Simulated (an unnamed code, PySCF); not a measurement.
# CH2O2Se: results and run times by method

CH2O2Se (SMILES O=C(O)[SeH]) has 6 atoms, and is taken here as neutral and with spin multiplicity 1. A run at the CCSD(T)/def2-TZVPP level (169 basis functions) needed 49 s in the unnamed code, on 2 threads of an Intel Xeon Platinum 8259CL (Cascade Lake).

Neighbour distances: C–Se 1.92 Å, C–O 1.19 to 1.34 Å, Se–H 1.47 Å, O–H 0.97 Å. Single points, run with the unnamed code. Each run used 2 threads of an Intel Xeon Platinum 8259CL (Cascade Lake).

| Method | Basis | Energy (hartree) | Correlation energy (hartree) | HOMO–LUMO gap (eV) | Dipole (D) | Wall time | Notes |
| --- | --- | --- | --- | --- | --- | --- | --- |
| LDA | def2-TZVPP (169 functions) | −2586.57401 | – | 5.08 | – | 1.1 s |  |
| revPBE-D4 | def2-TZVPP (169 functions) | −2591.17001 | – | 5.14 | – | 1.8 s |  |
| B97M-V | def2-TZVPP (169 functions) | −2590.92286 | – | 5.70 | – | 6.5 s |  |
| r²SCAN-D4 | def2-TZVPP (169 functions) | −2591.30517 | – | 5.63 | 0.86 | 4.2 s | also forces |
| HSE06-D4 | def2-TZVPP (169 functions) | −2590.91712 | – | 6.43 | – | 3.0 s |  |
| LC-ωPBE | def2-TZVPP (169 functions) | −2590.95899 | – | 12.20 | – | 2.5 s |  |
| PBE0-D4 | def2-TZVPP (169 functions) | −2590.92263 | – | 7.22 | – | 2.8 s |  |
| PBE-QIDH | def2-TZVPP (169 functions) | −2590.57108 | – | – | – | 5.0 s | 12 frozen orbitals |
| MP2 | def2-QZVPP (320 functions) | −2589.99678 | −1.24718 | – | – | 18 s | 12 frozen orbitals |
| RPA@PBE | def2-TZVPP (169 functions) | −2589.98993 | −1.35580 | – | – | 4.1 s | 12 frozen orbitals |
| CCSD(T) | def2-TZVPP (169 functions) | −2589.63347 | −0.93971 | – | – | 49 s | 12 frozen orbitals |

With matching settings and hardware, PBE-QIDH/def2-TZVPP took about 4.4 times as long as LDA/def2-TZVPP, RPA@PBE/def2-TZVPP about 3.5 times and CCSD(T)/def2-TZVPP about 42 times. No ratio to LDA/def2-TZVPP is drawn for r²SCAN-D4/def2-TZVPP or MP2/def2-QZVPP, since the runs differ in settings.

Neighbour distances: C–Se 1.92 Å, C–O 1.19 to 1.34 Å, Se–H 1.47 Å, O–H 0.97 Å. Single points with forces, run with PySCF 2.14.0. Hardware for each run: 1 thread of an Intel Xeon at 2.7 GHz.

| Method | Basis | Energy (hartree) | HOMO–LUMO gap (eV) | Dipole (D) |
| --- | --- | --- | --- | --- |
| PBE | pcseg-2 (161 functions) | −2590.89991 | 5.09 | 0.83 |
| r²SCAN | def2-TZVP (153 functions) | −2591.30222 | 5.62 | 0.86 |
| HF | def2-SVP (84 functions) | −2588.16409 | 13.71 | 0.79 |
| PBE0 | def2-SVP (84 functions) | −2590.39988 | 7.34 | 0.75 |

The CCSD(T)/def2-TZVPP run was launched with `dft run in.yaml --threads 2 --pin off --events-out ev --progress --plain --max-ram 4352MiB`.

Each time is the wall time of a single run on a host shared with other jobs, which makes it rough. The unnamed code was a development build of December 2026, and later builds may differ in speed. Unless noted, its times include a search for a lower state from other starts. Results belong to these settings; their convergence is not shown here.
